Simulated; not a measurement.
How long does PBE0 take for Pd3H2?

Pd3H2 has 5 atoms, and is taken here as neutral and with spin multiplicity 1. A run at the PBE0-D4/def2-TZVPD level (138 basis functions) took 2.1 s, on 4 threads of an Arm Neoverse V1, building on an earlier run. Every run below took under ten seconds.

Neighbour distances: Pd–Pd 2.53 to 2.74 Å, Pd–H 1.61 to 1.80 Å. Single points, computed with an electronic-structure code. Settings: def2-TZVPD (138 functions); no search from other starts; core potential; started from an earlier run. Each one ran with 4 threads of an Arm Neoverse V1.

Method     Energy (hartree)  HOMO–LUMO gap (eV)  Wall time
PBE-D4     −384.99667        0.40                1.7 s
r²SCAN-D4  −385.05181        0.59                3.3 s
PBE0-D4    −384.86807        2.45                2.1 s

No ratio to PBE-D4 is drawn for r²SCAN-D4 or PBE0-D4, because of a start from an earlier run.

The PBE0-D4 run was launched with:
    dft run in.yaml --threads 4 --pin off --events-out ev --progress --plain --max-ram 3916MiB

Each time is the wall time of a single run on a shared host, where other jobs can slow it. The times of the program are those of a development build of December 2026. The results hold for the settings shown, and need not be converged.
